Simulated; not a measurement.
# How long does CCSD(T) take for C2H4B2?

C2H4B2 has 8 atoms, and is taken here as neutral and with spin multiplicity 1. A run at the CCSD(T)/def2-TZVPP level (180 basis functions) took 29 s, on 2 threads of an Arm Neoverse V2. Every run below took under a minute.

Neighbour distances: B–C 1.36 to 1.61 Å, B–B 1.53 Å, C–H 1.08 to 1.09 Å. Single points, computed with an electronic-structure code. Settings: def2-TZVPP (180 functions). Each one ran with 2 threads of an Arm Neoverse V2.

| Method | Energy (hartree) | Correlation energy (hartree) | HOMO–LUMO gap (eV) | Wall time | Notes |
| --- | --- | --- | --- | --- | --- |
| PBE-D4 | −128.06794 | – | – | 1.5 s |  |
| r²SCAN-D4 | −128.17168 | – | – | 3.4 s |  |
| B3LYP-D4 | −128.27425 | – | – | 2.2 s |  |
| PBE0-D4 | −128.08588 | – | 5.50 | 2.2 s |  |
| ωB97M-V | −128.19050 | – | – | 7.0 s |  |
| CCSD(T) | −127.93963 | −0.58103 | – | 29 s | 4 frozen orbitals |

At the same numerical settings on the same kind of machine, r²SCAN-D4 took about 2.3 times as long as PBE-D4, ωB97M-V about 4.7 times and CCSD(T) about 19 times.

The CCSD(T) run was launched with `dft run in.yaml --threads 2 --pin off --events-out ev --progress --plain --max-ram 4352MiB`.

Times are wall-clock times, each measured once on a host shared with other jobs, which makes it rough. The program was a development build of December 2026, and later builds may differ in speed. Unless noted, its times include a search for a lower state from other starts. Results belong to these settings; their convergence is not shown here.
